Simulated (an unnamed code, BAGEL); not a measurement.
# AlNH3OBr: results and run times by method

AlNH3OBr has 7 atoms, and is taken here with a charge of +1 and with spin multiplicity 2. A run at the PBE0/def2-TZVPD level (204 basis functions) needed 36 s in the unnamed code, on 2 threads of an Intel Xeon Platinum 8375C (Ice Lake). Every run below took under a minute.

Neighbour distances include: Al–Br 2.26 Å, Al–O 1.70 Å, Al–N 1.76 Å, O–H 0.96 Å. Single point, computed with the unnamed code. Settings: def2-TZVPD (204 functions); unrestricted. PBE0 took 36 s on 2 threads of an Intel Xeon Platinum 8375C (Ice Lake). Result: energy −2947.68678 hartree.

Another geometry was used too. Neighbour distances include: Al–Br 2.24 Å, Al–O 1.69 Å, Al–N 1.76 Å, O–H 0.95 Å. Single point, computed with BAGEL 1.2.2. Settings: def2-SVP (93 functions); unrestricted; density fitting with qzvpp-jkfit. HF took 8.7 s on 1 thread of an Arm Neoverse V1. Result: energy −2944.70440 hartree.

The PBE0/def2-TZVPD run was launched with `dft run input.yaml --threads 2 --pin off --max-ram 4350MiB --events-out events.jsonl --progress --plain --runs-dir runs`.

Times are wall-clock times, each measured once on a shared host, where other jobs can slow it. The unnamed code was a development build of December 2026, and later builds may differ in speed. Unless noted, its times include a search for a lower state from other starts. Results belong to these settings; their convergence is not shown here.
